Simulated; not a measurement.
# How long does B3LYP take for C2H4AlBr?

C2H4AlBr (SMILES [Br][Al]1[CH2][CH2]1) has 8 atoms, and is taken here as neutral and with spin multiplicity 3, which need not be its ground state. A run at the B3LYP/def2-mTZVPP level (116 basis functions) finished in 11 s, on 2 threads of an Arm Neoverse V1. Every run below took under a minute.

Neighbour distances: Al–Br 2.24 Å, Al–C 1.89 Å, C–C 1.61 Å, C–H 1.09 Å. Single points with forces, computed with an electronic-structure code. Settings: unrestricted. Each run used 2 threads of an Arm Neoverse V1.

| Method | Basis | Energy (hartree) | Dipole (D) | Wall time |
| --- | --- | --- | --- | --- |
| BLYP | pcseg-2 (193 functions) | −2895.18173 | 3.62 | 17 s |
| B3LYP | def2-mTZVPP (116 functions) | −2895.15334 | 4.29 | 11 s |

No cost ratio is given, since the runs differ in settings.

The B3LYP/def2-mTZVPP run was launched with `dft run in.yaml --threads 2 --pin off --events-out ev --progress --plain --max-ram 4352MiB`.

Times are wall-clock times, each measured once on a shared host, where other jobs can slow it. The times of the program are those of a development build of December 2026. Unless noted, its times include a search for a lower state from other starts. Results belong to these settings; their convergence is not shown here.
